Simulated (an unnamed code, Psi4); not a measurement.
# The cost of calculations on CH3BFNO

CH3BFNO has 8 atoms, and is taken here with a charge of −1 and with spin multiplicity 2. A run at the PBE0/def2-SVPD level (130 basis functions) needed 37 s in Psi4, on 1 thread of an AMD EPYC 7R43 (Zen 3).

Neighbour distances include: C–F 1.37 Å, C–O 1.46 Å, C–N 1.39 Å, B–O 1.34 Å. Single point with forces, computed with the unnamed code. Settings: cc-pVDZ (85 functions); unrestricted; B3LYP5. Result: energy −294.37022 hartree.

Another geometry was used too. Neighbour distances include: C–F 1.37 Å, C–O 1.46 Å, C–N 1.38 Å, B–O 1.34 Å. Single point, run with Psi4 1.11. Settings: def2-SVPD (130 functions); unrestricted; density fitting. PBE0 took 37 s on 1 thread of an AMD EPYC 7R43 (Zen 3). Result: energy −294.01554 hartree.

The highest filled level lies above zero in at least one run, where the extra charge is then held only by the finite basis.

The PBE0/def2-SVPD run was launched with `psi4 input.inp input.out -n 1`.

Each time is the wall time of a single run on a shared host, where other jobs can slow it. The unnamed code was a development build of December 2026. The results hold for the settings shown, and need not be converged.
